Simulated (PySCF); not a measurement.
# C3H18GeOSi4 at 2 levels of theory: results, times and hardware

C3H18GeOSi4 (SMILES CO[SiH]([SiH2]C)[GeH2][SiH](C)[SiH3]) has 27 atoms, and is taken here as neutral and with spin multiplicity 1. An NMR calculation at the PBE0/6-31G* level (196 basis functions) finished in 54 s in PySCF, on 1 thread of an Arm Neoverse V2. Every run below took under a minute.

Neighbour distances include: Ge–Si 2.34 to 2.37 Å, Si–Si 2.33 Å, Si–O 1.64 Å, Si–C 1.90 to 1.91 Å. NMR calculation, computed with PySCF 2.14.0 (with in-house routines). Settings: 6-31G* (196 functions); density fitting. PBE0 took 54 s on 1 thread of an Arm Neoverse V2. Result: mean C shielding 183.0 ppm, mean H shielding 29.66 ppm, HOMO–LUMO gap 6.38 eV.

Another geometry was used too. Neighbour distances include: Ge–Si 2.39 to 2.40 Å, Si–Si 2.34 to 2.36 Å, Si–O 1.61 Å, Si–C 1.91 to 1.92 Å. Single point, computed with PySCF 2.14.0 (with in-house routines). Settings: 6-31G* (196 functions); density fitting. HF took 8.8 s on 1 thread of an Arm Neoverse V2. Result: energy −3429.69867 hartree, HOMO–LUMO gap 11.87 eV, dipole 1.02 D.

Each time is the wall time of a single run on a shared host, where other jobs can slow it. The results hold for the settings shown, and need not be converged.
